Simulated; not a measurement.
The cost of calculations on Ta2CN4

The system is a crystal of composition Ta2CN4. A run at the r²SCAN level (7 atoms, 12×12×12 k mesh) took 83 s, on 1 thread of an Arm Neoverse V2. Every run below took under five minutes.

Cell: 7 atoms, space group Immm, edges of 7.417 Å, angles of 155.1°, 147.1° and 41.7°, 13.29 Å³ per atom. Single points with forces and stress, computed with an electronic-structure code. Settings: a 12×12×12 k mesh; no spin polarisation. Hardware for each run: 1 thread of an Arm Neoverse V2.

Method  Basis        Gap (eV)  Pressure (GPa)  Largest force (eV/Å)  Wall time  Notes
PBE     PAW, 420 eV  none      0.0             0.009                 3.8 min    also bands on a path, DOS, Bader charges, populations and fields on a grid
r²SCAN  PAW, 500 eV  none      −3.9            0.499                 83 s

No ratio is drawn from the two times, since the runs differ in settings.

The r²SCAN run was launched with:
    dft run input.yaml --threads 1 --pin off --max-ram 2560MiB --backend cpu --events-out ev --progress --plain --runs-dir out

Times are wall-clock times, each measured once on a host shared with other jobs, which makes it rough. The program was a development build of December 2026, and later builds may differ in speed. The results hold for the settings shown, and need not be converged.
